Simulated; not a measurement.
# C3H6AlCl: results and run times by method

C3H6AlCl (SMILES C=[C](Cl)[AlH][CH3]) has 11 atoms, and is taken here as neutral and with spin multiplicity 1. A run at the CCSD(T)/def2-TZVPP level (261 basis functions) took 2.3 min, on 4 threads of an Arm Neoverse V1. Every run below took under five minutes.

Neighbour distances include: C–Cl 1.75 Å, Al–C 1.95 to 1.96 Å, C–C 1.33 Å, Al–H 1.58 Å. Single points, computed with an electronic-structure code. Each run used 4 threads of an Arm Neoverse V1.

| Method | Basis | Energy (hartree) | Correlation energy (hartree) | HOMO–LUMO gap (eV) | Dipole (D) | Wall time | Notes |
| --- | --- | --- | --- | --- | --- | --- | --- |
| PBE-D4 | def2-TZVPP (261 functions) | −820.11961 | – | 3.89 | 2.10 | 2.7 s | also forces |
| r²SCAN-D4 | def2-TZVPP (261 functions) | −820.47245 | – | 4.33 | 2.22 | 5.5 s | also forces |
| PBE0-D4 | def2-TZVPP (261 functions) | −820.19460 | – | 5.84 | – | 3.3 s |  |
| ωB97M-V | def2-TZVPP (261 functions) | −820.50005 | – | 9.75 | 2.19 | 12 s | also forces |
| ωB97X-V | def2-TZVPP (261 functions) | −820.45920 | – | 10.10 | – | 8.5 s |  |
| B2PLYP | def2-TZVPP (261 functions) | −820.24440 | – | – | – | 6.0 s | 13 frozen orbitals |
| MP2 | def2-QZVPP (491 functions) | −819.40627 | −0.82324 | – | – | 28 s | 13 frozen orbitals |
| CCSD(T) | def2-TZVPP (261 functions) | −819.41361 | −0.85578 | – | – | 2.3 min | 13 frozen orbitals |

On like hardware and at like settings, r²SCAN-D4/def2-TZVPP took about 2.1 times as long as PBE-D4/def2-TZVPP, and ωB97M-V/def2-TZVPP about 4.5 times. No ratio to PBE-D4/def2-TZVPP is drawn for the other higher levels, since the runs differ in settings.

The CCSD(T)/def2-TZVPP run was launched with `dft run in.yaml --threads 4 --pin off --events-out ev --progress --plain --max-ram 10444MiB`.

Each time is the wall time of a single run on a shared host, where other jobs can slow it. The program was a development build of December 2026, and later builds may differ in speed. Unless noted, its times include a search for a lower state from other starts. Results belong to these settings; their convergence is not shown here.
